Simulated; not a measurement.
# The cost of calculations on InSi2H7O

InSi2H7O (SMILES [SiH3]O[SiH2][InH2]) has 11 atoms, and is taken here as neutral and with spin multiplicity 3, which need not be its ground state. A run at the PBE0/def2-TZVPD level (245 basis functions) needed 14 s, on 2 threads of an Intel Xeon 6975P-C (Granite Rapids).

Neighbour distances: In–Si 2.59 Å, Si–O 1.66 to 1.67 Å, In–H 1.74 Å, Si–H 1.49 to 1.50 Å. Single point, computed with an electronic-structure code. Settings: def2-TZVPD (245 functions); unrestricted; core potential. PBE0 took 14 s on 2 threads of an Intel Xeon 6975P-C (Granite Rapids). Result: energy −848.20162 hartree.

Another geometry was used too. Neighbour distances: In–Si 2.61 Å, Si–O 1.62 to 1.63 Å, In–H 1.79 Å, Si–H 1.46 to 1.48 Å. Single point, run with an electronic-structure code. Settings: def2-SVP (111 functions); unrestricted; no search from other starts; core potential. r²SCAN-D4 took 2.8 s on 2 threads of an Intel Xeon 6975P-C (Granite Rapids). Result: energy −848.19357 hartree.

The PBE0/def2-TZVPD run was launched with `dft run input.yaml --threads 2 --pin off --max-ram 4350MiB --events-out events.jsonl --progress --plain --runs-dir runs`.

Times are wall-clock times, each measured once on a shared host, where other jobs can slow it. The times of the program are those of a development build of December 2026. Unless noted, its times include a search for a lower state from other starts. The results hold for the settings shown, and need not be converged.
